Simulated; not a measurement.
Timings for Ta11SiN19: PBEsol, HSE06 and more

The system is a supercell of composition Ta11SiN19 with a charge of −1 per cell. A run at the HSE06 level (31 atoms, 1×1×1 shifted k mesh) needed 75 s, on 8 threads of an Intel Xeon Platinum 8488C (Sapphire Rapids), building on an earlier run. Every run below took under five minutes.

Cell: 31 atoms, edges of 5.462, 10.924 and 10.235 Å, angles of 90°, 90° and 138.4°, 13.07 Å³ per atom. Single points with forces, computed with an electronic-structure code. Settings: a 1×1×1 shifted k mesh; spin-polarised; total moment held. Each run used 8 threads of an Intel Xeon Platinum 8488C (Sapphire Rapids).

Method  Basis                         Gap (eV)  Largest force (eV/Å)  Net moment (μB)  Wall time  Notes
PBEsol  PAW (an earlier set), 550 eV  0.12      0.022                 1.00             7.8 s
r²SCAN  PAW (an earlier set), 500 eV  0.21      0.358                 1.00             14 s
HSE06   PAW (an earlier set), 420 eV  0.66      0.488                 1.00             75 s       started from an earlier run; also populations, field gradients and analysis of states

No ratio to PBEsol is drawn for r²SCAN or HSE06, since the runs differ in settings. At one k point in this cell, the results of HSE06 may be off.

The HSE06 run was launched with:
    dft run input.yaml --threads 8 --pin off --max-ram 19783MiB --backend cpu --events-out ev --progress --plain --runs-dir out

Each time is the wall time of a single run on a host shared with other jobs, which makes it rough. The program was a development build of December 2026, and later builds may differ in speed. With spin, its times can include a search for a lower state. Gaps lie between the cell's highest filled and lowest empty level on the k mesh. The 1×1×1 mesh is coarse, and a denser one would cost more. Results belong to these settings; their convergence is not shown here.
